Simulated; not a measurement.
# What PBE and HSE06 cost for NaCd15S15

The system is a supercell of composition NaCd15S15 with a charge of −1 per cell. A run at the HSE06 level (31 atoms, 1×1×1 shifted k mesh) took 1.8 min, on 8 threads of an Arm Neoverse V1, building on an earlier run. Every run below took under five minutes.

Cell: 31 atoms, edges of 8.328, 8.328 and 13.535 Å, angles of 90°, 90° and 120°, 26.22 Å³ per atom. Single points with forces, run with an electronic-structure code. Settings: a 1×1×1 shifted k mesh; no spin polarisation. Each one ran with 8 threads of an Arm Neoverse V1.

| Method | Basis | Gap (eV) | Largest force (eV/Å) | Wall time | Notes |
| --- | --- | --- | --- | --- | --- |
| PBE | PAW (an earlier set), 550 eV | 2.14 | 0.017 | 15 s |  |
| r²SCAN | PAW (an earlier set), 500 eV | 2.43 | 0.070 | 18 s |  |
| HSE06 | PAW (an earlier set), 420 eV | – | 0.144 | 1.8 min | started from an earlier run; also populations and analysis of states |

No ratio to PBE is drawn for r²SCAN or HSE06, since the runs differ in settings. At one k point in this cell, the results of HSE06 may be off.

The HSE06 run was launched with `dft run input.yaml --threads 8 --pin off --max-ram 19783MiB --backend cpu --events-out ev --progress --plain --runs-dir out`.

Each time is the wall time of a single run on a host shared with other jobs, which makes it rough. The program was a development build of December 2026, and later builds may differ in speed. Gaps lie between the cell's highest filled and lowest empty level on the k mesh. The 1×1×1 mesh is coarse, and a denser one would cost more. Results belong to these settings; their convergence is not shown here.
